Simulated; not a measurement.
# What r²SCAN and CCSD(T) cost for SnGeH4

SnGeH4 (SMILES [GeH3][SnH]) has 6 atoms, and is taken here as neutral and with spin multiplicity 1. A run at the CCSD(T)/def2-TZVPP level (154 basis functions) finished in 77 s, on 1 thread of an Arm Neoverse V1. Every run below took under five minutes.

Neighbour distances: Sn–Ge 2.72 Å, Sn–H 1.79 Å, Ge–H 1.55 Å. Single points, computed with an electronic-structure code. Settings: core potential. Hardware for each run: 1 thread of an Arm Neoverse V1.
- PBE0 (def2-TZVPD, 146 functions; also forces): 6.6 s; energy −2293.41978 hartree, HOMO–LUMO gap 3.22 eV, dipole 1.37 D
- CCSD(T) (def2-TZVPP, 154 functions; 13 frozen orbitals): 77 s; energy −2291.63267 hartree, correlation energy −0.61029 hartree

No cost ratio is given, since the runs differ in settings.

Another geometry was used too. Neighbour distances: Sn–Ge 2.63 Å, Sn–H 1.80 Å, Ge–H 1.51 to 1.52 Å. Single point, run with an electronic-structure code. Settings: def2-SVP (78 functions); no search from other starts; core potential. r²SCAN-D4 took 1.9 s on 1 thread of an Arm Neoverse V1. Result: energy −2293.47677 hartree.

The CCSD(T)/def2-TZVPP run was launched with `dft run input.yaml --threads 1 --pin off --max-ram 2610MiB --events-out events.jsonl --progress --plain --runs-dir runs`.

Each time is the wall time of a single run on a shared host, where other jobs can slow it. The times of the program are those of a development build of December 2026. Unless noted, its times include a search for a lower state from other starts. Results belong to these settings; their convergence is not shown here.
